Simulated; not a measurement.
# CH5AlClFSi at 8 levels of theory: results, times and hardware

CH5AlClFSi has 10 atoms, and is taken here as neutral and with spin multiplicity 1. A run at the CCSD(T)/def2-TZVPP level (258 basis functions) finished in 1.9 min, on 4 threads of an Arm Neoverse V2. Every run below took under five minutes.

Neighbour distances include: Al–Cl 2.12 Å, Al–Si 2.44 Å, Al–F 2.02 Å, Si–C 1.93 Å. Single points, computed with an electronic-structure code. Hardware for each run: 4 threads of an Arm Neoverse V2.

| Method | Basis | Energy (hartree) | Correlation energy (hartree) | HOMO–LUMO gap (eV) | Dipole (D) | Wall time | Notes |
| --- | --- | --- | --- | --- | --- | --- | --- |
| PBE-D4 | def2-TZVPP (258 functions) | −1132.60475 | – | 4.41 | 3.32 | 2.3 s | also forces |
| r²SCAN-D4 | def2-TZVPP (258 functions) | −1133.08016 | – | 4.98 | 3.46 | 4.3 s | also forces |
| PBE0-D4 | def2-TZVPP (258 functions) | −1132.70028 | – | 6.41 | – | 3.0 s |  |
| ωB97M-V | def2-TZVPP (258 functions) | −1133.11615 | – | 10.12 | 3.45 | 11 s | also forces |
| ωB97X-V | def2-TZVPP (258 functions) | −1133.03096 | – | 10.65 | – | 7.5 s |  |
| B2PLYP | def2-TZVPP (258 functions) | −1132.76674 | – | – | – | 5.0 s | 17 frozen orbitals |
| MP2 | def2-QZVPP (474 functions) | −1131.63354 | −0.87970 | – | – | 18 s | 17 frozen orbitals |
| CCSD(T) | def2-TZVPP (258 functions) | −1131.61704 | −0.89830 | – | – | 1.9 min | 17 frozen orbitals |

On like hardware and at like settings, r²SCAN-D4/def2-TZVPP took about 1.8 times as long as PBE-D4/def2-TZVPP, and ωB97M-V/def2-TZVPP about 4.8 times. No ratio to PBE-D4/def2-TZVPP is drawn for the other higher levels, since the runs differ in settings.

The CCSD(T)/def2-TZVPP run was launched with `dft run in.yaml --threads 4 --pin off --events-out ev --progress --plain --max-ram 10444MiB`.

Each time is the wall time of a single run on a shared host, where other jobs can slow it. The times of the program are those of a development build of December 2026. Unless noted, its times include a search for a lower state from other starts. Results belong to these settings; their convergence is not shown here.
